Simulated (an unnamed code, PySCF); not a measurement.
# Timings for WHCl5: PBE, CCSD(T) and more

WHCl5 has 7 atoms, and is taken here as neutral and with spin multiplicity 1. A run at the CCSD(T)/def2-SVP level (127 basis functions) finished in 3.5 min in PySCF, on 2 threads of an Intel Xeon Platinum 8488C (Sapphire Rapids).

Neighbour distances: W–Cl 2.26 to 2.30 Å, W–H 1.69 Å. Single points, run with PySCF 2.14.0. Settings: density fitting; core potential. Hardware for each run: 2 threads of an Intel Xeon Platinum 8488C (Sapphire Rapids).

| Method | Basis | Energy (hartree) | Correlation energy (hartree) | HOMO–LUMO gap (eV) | Dipole (D) | Wall time | Notes |
| --- | --- | --- | --- | --- | --- | --- | --- |
| PBE-D4 | def2-TZVPP (280 functions) | −2368.09500 | – | 1.78 | 0.94 | 32 s |  |
| SVWN5 | def2-TZVPP (280 functions) | −2361.48831 | – | 1.69 | 0.93 | 23 s |  |
| r²SCAN-D4 | def2-TZVPP (280 functions) | −2368.86641 | – | 2.07 | 0.98 | 49 s |  |
| B3LYP-D4 | def2-TZVPP (280 functions) | −2369.07066 | – | 3.27 | 1.01 | 24 s |  |
| PBE0-D4 | def2-TZVPP (280 functions) | −2368.20102 | – | 3.64 | 1.02 | 25 s |  |
| ωB97M-V | def2-TZVPP (280 functions) | −2368.73789 | – | 7.74 | 1.11 | 1.8 min |  |
| PBE-QIDH | def2-TZVPP (280 functions) | −2367.67159 | – | – | – | 29 s | 25 frozen orbitals |
| MP2 | def2-TZVPP (280 functions) | −2366.14734 | −1.48946 | – | – | 12 s | 25 frozen orbitals |
| CCSD(T) | def2-SVP (127 functions) | −2364.95740 | −1.12867 | – | – | 3.5 min | 25 frozen orbitals |

On like hardware and at like settings, ωB97M-V/def2-TZVPP took about 3.4 times as long as PBE-D4/def2-TZVPP, PBE-QIDH/def2-TZVPP about 0.90 times and MP2/def2-TZVPP about 0.38 times. A ratio under one can come from fewer iterations or a quieter host. No ratio to PBE-D4/def2-TZVPP is drawn for CCSD(T)/def2-SVP, since the runs differ in settings.

Neighbour distances at the start: W–Cl 2.39 Å, W–H 1.72 Å. Geometry optimisations, run with the unnamed code. Settings: def2-SVP (127 functions); core potential.

| Method | Energy (hartree) | Dipole (D) |
| --- | --- | --- |
| PBE | −2367.25988 | 0.05 |
| HF | −2363.82694 | 0.72 |
| B3LYP-D4 | −2368.24979 | 0.16 |

No ratio to PBE is drawn for B3LYP-D4, since the runs differ in hardware.

The CCSD(T)/def2-SVP run was launched with `python input.py`.

Times are wall-clock times, each measured once on a host shared with other jobs, which makes it rough. The unnamed code was a development build of December 2026. Results belong to these settings; their convergence is not shown here.
